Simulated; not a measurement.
# BGeSiH2Br: results and run times by method

BGeSiH2Br has 6 atoms, and is taken here as neutral and with spin multiplicity 1. A run at the r²SCAN-D4/def2-SVP level (106 basis functions) finished in 1.6 s, on 2 threads of an Intel Xeon Platinum 8375C (Ice Lake). Every run below took under ten seconds.

Neighbour distances include: Ge–Br 2.46 Å, B–Ge 2.07 Å, B–Si 1.82 Å, Si–H 1.47 Å. Single points, computed with an electronic-structure code. Each run used 2 threads of an Intel Xeon Platinum 8375C (Ice Lake).

| Method | Basis | Energy (hartree) | HOMO–LUMO gap (eV) | Wall time | Notes |
| --- | --- | --- | --- | --- | --- |
| r²SCAN-D4 | def2-SVP (106 functions) | −4965.90210 | 2.02 | 1.6 s | no search from other starts |
| HF | STO-3G (52 functions) | −4907.41457 | – | 0.52 s |  |

No cost ratio is given, since the runs differ in settings.

The r²SCAN-D4/def2-SVP run was launched with `dft run input.yaml --threads 2 --pin off --max-ram 4350MiB --events-out events.jsonl --progress --plain --runs-dir runs`.

Times are wall-clock times, each measured once on a shared host, where other jobs can slow it. The times of the program are those of a development build of December 2026. Unless noted, its times include a search for a lower state from other starts. Results belong to these settings; their convergence is not shown here.
